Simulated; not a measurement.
# Timings for Cu6P: PBE, RPA@PBE and more

Cu6P has 7 atoms, and is taken here with a charge of −1 and with spin multiplicity 1. A run at the RPA@PBE/def2-SVPD level (228 basis functions) finished in 36 s, on 4 threads of an Arm Neoverse V2, building on an earlier run. Every run below took under a minute.

Neighbour distances: Cu–Cu 2.37 to 2.71 Å, Cu–P 2.23 to 2.24 Å. Single points, run with an electronic-structure code. Settings: no search from other starts. Hardware for each run: 4 threads of an Arm Neoverse V2.

| Method | Basis | Energy (hartree) | Correlation energy (hartree) | HOMO–LUMO gap (eV) | Wall time | Notes |
| --- | --- | --- | --- | --- | --- | --- |
| LDA | def2-TZVPD (331 functions) | −10167.04295 | – | 1.30 | 8.0 s | started from an earlier run |
| PBE-D4 | def2-TZVPD (331 functions) | −10183.20881 | – | 1.29 | 15 s | started from an earlier run; also forces |
| r²SCAN-D4 | def2-TZVPD (331 functions) | −10184.68000 | – | 1.45 | 38 s | started from an earlier run |
| HF | STO-3G (117 functions) | −10059.19283 | – | 4.50 | 30 s |  |
| B3LYP-D4 | def2-TZVPD (331 functions) | −10185.07987 | – | 2.38 | 31 s | started from an earlier run |
| LC-ωPBE | def2-TZVPD (331 functions) | −10183.31428 | – | 6.18 | 22 s | started from an earlier run |
| PBE0-D4 | def2-TZVPD (331 functions) | −10183.15304 | – | 2.66 | 36 s | started from an earlier run |
| MP2 | def2-SVPD (228 functions) | −10175.09310 | −2.16738 | – | 19 s | 59 frozen orbitals; started from an earlier run |
| RPA@PBE | def2-SVPD (228 functions) | −10175.45403 | −2.77972 | – | 36 s | 59 frozen orbitals; started from an earlier run |

No ratio to PBE-D4/def2-TZVPD is drawn for the higher levels, since the runs differ in settings.

The RPA@PBE/def2-SVPD run was launched with `dft run in.yaml --threads 4 --pin off --events-out ev --progress --plain --max-ram 4787MiB`.

Each time is the wall time of a single run on a shared host, where other jobs can slow it. The program was a development build of December 2026, and later builds may differ in speed. Results belong to these settings; their convergence is not shown here.
